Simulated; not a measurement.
# What PBE and PBE0 cost for Si6Te

Si6Te has 7 atoms, and is taken here as neutral and with spin multiplicity 1. A run at the PBE0-D4/def2-TZVP level (272 basis functions) finished in 11 s, on 4 threads of an Arm Neoverse V1. Every run below took under a minute.

Neighbour distances: Si–Te 2.66 to 2.74 Å, Si–Si 2.29 to 2.71 Å. Single points, run with an electronic-structure code. Settings: def2-TZVP (272 functions); no search from other starts; core potential. Hardware for each run: 4 threads of an Arm Neoverse V1.
- PBE-D4 (started from an earlier run): 4.9 s; energy −2004.19196 hartree, HOMO–LUMO gap 0.65 eV
- PBE0-D4: 11 s; energy −2004.33437 hartree, HOMO–LUMO gap 1.93 eV
- r²SCANh-D4 (started from an earlier run): 15 s; energy −2004.94986 hartree, HOMO–LUMO gap 1.26 eV

No ratio to PBE-D4 is drawn for PBE0-D4 or r²SCANh-D4, because of different settings or a start from an earlier run.

The PBE0-D4 run was launched with `dft run in.yaml --threads 4 --pin off --events-out ev --progress --plain --max-ram 4787MiB`.

Times are wall-clock times, each measured once on a host shared with other jobs, which makes it rough. The times of the program are those of a development build of December 2026. The results hold for the settings shown, and need not be converged.
